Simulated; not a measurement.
# What PBE and CCSD(T) cost for GeSiNH7O3

GeSiNH7O3 (SMILES [OH][GeH2][NH][SiH](O)O) has 13 atoms, and is taken here as neutral and with spin multiplicity 1. A run at the CCSD(T)/def2-TZVPP level (312 basis functions) needed 12 s, on one NVIDIA H100 GPU and 2 threads of an AMD EPYC 7R13 (Zen 3). Every run below took under a minute.

Neighbour distances include: Ge–O 1.80 Å, Ge–N 1.83 Å, Si–O 1.63 to 1.64 Å, Si–N 1.71 Å. Single points, run with an electronic-structure code. Hardware for each run: one NVIDIA H100 GPU and 2 threads of an AMD EPYC 7R13 (Zen 3).

| Method | Basis | Energy (hartree) | Correlation energy (hartree) | HOMO–LUMO gap (eV) | Dipole (D) | Wall time | Notes |
| --- | --- | --- | --- | --- | --- | --- | --- |
| PBE-D4 | def2-TZVPP (312 functions) | −2650.68433 | – | 5.76 | 2.32 | 15 s | also forces |
| r²SCAN-D4 | def2-TZVPP (312 functions) | −2651.28482 | – | 6.53 | 2.36 | 7.5 s | also forces |
| B3LYP-D4 | def2-TZVPP (312 functions) | −2651.54175 | – | 7.51 | 2.38 | 7.5 s | also forces |
| PBE0-D4 | def2-TZVPP (312 functions) | −2650.77202 | – | 8.07 | – | 12 s |  |
| ωB97X-V | def2-TZVPP (312 functions) | −2651.12602 | – | 12.49 | – | 11 s |  |
| B2PLYP | def2-TZVPP (312 functions) | −2650.78314 | – | – | – | 4.5 s | 18 frozen orbitals |
| MP2 | def2-QZVPP (597 functions) | −2649.47531 | −1.66201 | – | – | 9.5 s | 18 frozen orbitals |
| CCSD(T) | def2-TZVPP (312 functions) | −2649.13386 | −1.38628 | – | – | 12 s | 18 frozen orbitals |

No ratio to PBE-D4/def2-TZVPP is drawn for the higher levels, because of different settings or a GPU on a shared host. A busy host probably lengthened several of these runs.

The CCSD(T)/def2-TZVPP run was launched with `dft run in.yaml --threads 2 --pin off --events-out ev --progress --plain --max-ram 32768MiB --backend cuda --devices 0, --max-vram 18GiB`.

Times are wall-clock times, each measured once on a host shared with other jobs, which makes it rough. Other jobs may have used the GPU too. The program was a development build of December 2026, and later builds may differ in speed. Unless noted, its times include a search for a lower state from other starts. Results belong to these settings; their convergence is not shown here.
